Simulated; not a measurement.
# Ge2H3F: results and run times by method

Ge2H3F has 6 atoms, and is taken here as neutral and with spin multiplicity 1. A run at the CCSD(T)/def2-TZVP level (145 basis functions) needed 99 s, on 1 thread of an Intel Xeon at 2.5 GHz (Skylake/Cascade Lake). Every run below took under five minutes.

Neighbour distances: Ge–Ge 2.86 Å, Ge–F 1.79 Å, Ge–H 1.62 to 1.88 Å. Single points, run with an electronic-structure code. Hardware for each run: 1 thread of an Intel Xeon at 2.5 GHz (Skylake/Cascade Lake).

| Method | Basis | Energy (hartree) | Correlation energy (hartree) | HOMO–LUMO gap (eV) | Dipole (D) | Wall time | Notes |
| --- | --- | --- | --- | --- | --- | --- | --- |
| PBE0 | def2-TZVPD (175 functions) | −4255.07660 | – | 4.34 | 1.77 | 19 s | also forces |
| CCSD(T) | def2-TZVP (145 functions) | −4252.72999 | −0.78364 | – | – | 99 s | 19 frozen orbitals |

No cost ratio is given, since the runs differ in settings.

The CCSD(T)/def2-TZVP run was launched with `dft run input.yaml --threads 1 --pin off --max-ram 2610MiB --events-out events.jsonl --progress --plain --runs-dir runs`.

Times are wall-clock times, each measured once on a host shared with other jobs, which makes it rough. The times of the program are those of a development build of December 2026. Unless noted, its times include a search for a lower state from other starts. Results belong to these settings; their convergence is not shown here.
